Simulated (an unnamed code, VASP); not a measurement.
# PBEsol and HSE06 for C48F

The system is a slab of composition C48F. A run at the HSE06 level (49 atoms, 2×2×1 k mesh) took 3.1 min in the unnamed code, on one NVIDIA H100 GPU and 2 threads of an AMD EPYC 7R13 (Zen 3).

Cell: 49 atoms, edges of 5.026, 5.026 and 23.773 Å, angles of 90°. Single point with forces, populations and analysis of states, run with the unnamed code. Settings: plane waves to 420 eV with PAW; a 2×2×1 k mesh; spin-polarised. HSE06 took 3.1 min on one NVIDIA H100 GPU and 2 threads of an AMD EPYC 7R13 (Zen 3). Result: gap 2.48 eV, largest force 0.669 eV/Å, net moment 1.00 μB.

The forces show that the atoms are well away from equilibrium.

The cell is the same as above. Single point with forces, stress and populations, computed with VASP 6.6.1. Settings: plane waves to 520 eV with PAW (C, F); a 3×3×1 k mesh; spin-polarised; PBEsol. Result: gap 1.08 eV, largest force 0.399 eV/Å, net moment 1.00 μB.

The HSE06 run was launched with `dft run in.yaml --threads 2 --pin off --max-ram 30400MiB --runs-dir r --events-out ev --progress --plain --backend cuda --devices 0, --max-vram 18GiB`.

Each time is the wall time of a single run on a host shared with other jobs, which makes it rough. Other jobs may have used the GPU too. The times of the unnamed code are those of a development build of December 2026. With spin, its times can include a search for a lower state. Gaps lie between the cell's highest filled and lowest empty level on the k mesh. The results hold for the settings shown, and need not be converged.
